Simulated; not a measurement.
# B2SiH5OCl: results and run times by method

B2SiH5OCl (SMILES [SiH3]OBBCl) has 10 atoms, and is taken here as neutral and with spin multiplicity 1. A run at the r²SCAN-D4/def2-SVP level (103 basis functions) finished in 1.2 s, on 2 threads of an Intel Xeon 6975P-C (Granite Rapids). Every run below took under ten seconds.

Neighbour distances include: B–Cl 1.70 Å, Si–O 1.61 Å, B–O 1.32 Å, B–B 1.68 Å. Single points, computed with an electronic-structure code. Hardware for each run: 2 threads of an Intel Xeon 6975P-C (Granite Rapids).
- r²SCAN-D4 (def2-SVP, 103 functions; no search from other starts): 1.2 s; energy −877.22664 hartree, HOMO–LUMO gap 3.96 eV
- HF (STO-3G, 38 functions): 0.16 s; energy −865.77137 hartree

No cost ratio is given, since the runs differ in settings.

The r²SCAN-D4/def2-SVP run was launched with `dft run input.yaml --threads 2 --pin off --max-ram 4350MiB --events-out events.jsonl --progress --plain --runs-dir runs`.

Times are wall-clock times, each measured once on a host shared with other jobs, which makes it rough. The times of the program are those of a development build of December 2026. Unless noted, its times include a search for a lower state from other starts. Results belong to these settings; their convergence is not shown here.
